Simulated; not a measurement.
# C5H6BClO at 2 levels of theory: results, times and hardware

C5H6BClO (SMILES ClBC1C=COC=C1) has 14 atoms, and is taken here as neutral and with spin multiplicity 3, which need not be its ground state. A run at the PBE0/def2-SVPD level (218 basis functions) needed 13 s, on 4 threads of an Arm Neoverse V1. Every run below took under a minute.

Neighbour distances include: B–Cl 1.78 Å, C–O 1.36 to 1.39 Å, C–C 1.34 to 1.53 Å, B–C 1.57 Å. Single point, computed with an electronic-structure code. Settings: def2-SVPD (218 functions); unrestricted. PBE0 took 13 s on 4 threads of an Arm Neoverse V1. Result: energy −753.46078 hartree.

Another geometry was used too. Neighbour distances include: B–Cl 1.69 Å, C–O 1.36 to 1.37 Å, C–C 1.32 to 1.52 Å, B–C 1.60 Å. Single point, run with an electronic-structure code. Settings: def2-SVP (146 functions); unrestricted; no search from other starts. r²SCAN-D4 took 5.1 s on 4 threads of an Arm Neoverse V1. Result: energy −753.73289 hartree.

The PBE0/def2-SVPD run was launched with `dft run input.yaml --threads 4 --pin off --max-ram 7830MiB --events-out events.jsonl --progress --plain --runs-dir runs`.

Times are wall-clock times, each measured once on a host shared with other jobs, which makes it rough. The program was a development build of December 2026, and later builds may differ in speed. Unless noted, its times include a search for a lower state from other starts. Results belong to these settings; their convergence is not shown here.
